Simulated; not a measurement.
# C3H7Al: results and run times by method

C3H7Al (SMILES [CH2][CH2][Al+][CH3]) has 11 atoms, and is taken here with a charge of +1 and with spin multiplicity 2. A run at the CCSD(T)/def2-SVP level (95 basis functions) needed 9.3 s, on 2 threads of an Intel Xeon Platinum 8488C (Sapphire Rapids).

Neighbour distances: Al–C 1.95 to 2.24 Å, C–C 1.38 Å, C–H 1.10 Å. Single points, computed with an electronic-structure code. Settings: unrestricted. Each run used 2 threads of an Intel Xeon Platinum 8488C (Sapphire Rapids).

| Method | Basis | Energy (hartree) | Correlation energy (hartree) | Wall time | Notes |
| --- | --- | --- | --- | --- | --- |
| PBE0 | def2-TZVPD (217 functions) | −360.43459 | – | 6.9 s | also forces |
| MP2 | def2-TZVPP (233 functions) | −359.91646 | −0.54600 | 6.6 s | 8 frozen orbitals |
| CCSD(T) | def2-SVP (95 functions) | −359.67260 | −0.52009 | 9.3 s | 8 frozen orbitals |

No ratio to PBE0/def2-TZVPD is drawn for MP2/def2-TZVPP or CCSD(T)/def2-SVP, since the runs differ in settings.

Another geometry was used too. Neighbour distances: Al–C 1.97 to 2.22 Å, C–C 1.38 Å, C–H 1.08 to 1.10 Å. Single point, computed with an electronic-structure code. Settings: def2-SVP (95 functions); unrestricted; no search from other starts. r²SCAN-D4 took 1.7 s on 2 threads of an Intel Xeon Platinum 8488C (Sapphire Rapids). Result: energy −360.36744 hartree.

The CCSD(T)/def2-SVP run was launched with `dft run input.yaml --threads 2 --pin off --max-ram 4350MiB --events-out events.jsonl --progress --plain --runs-dir runs`.

Each time is the wall time of a single run on a host shared with other jobs, which makes it rough. The times of the program are those of a development build of December 2026. Unless noted, its times include a search for a lower state from other starts. Results belong to these settings; their convergence is not shown here.
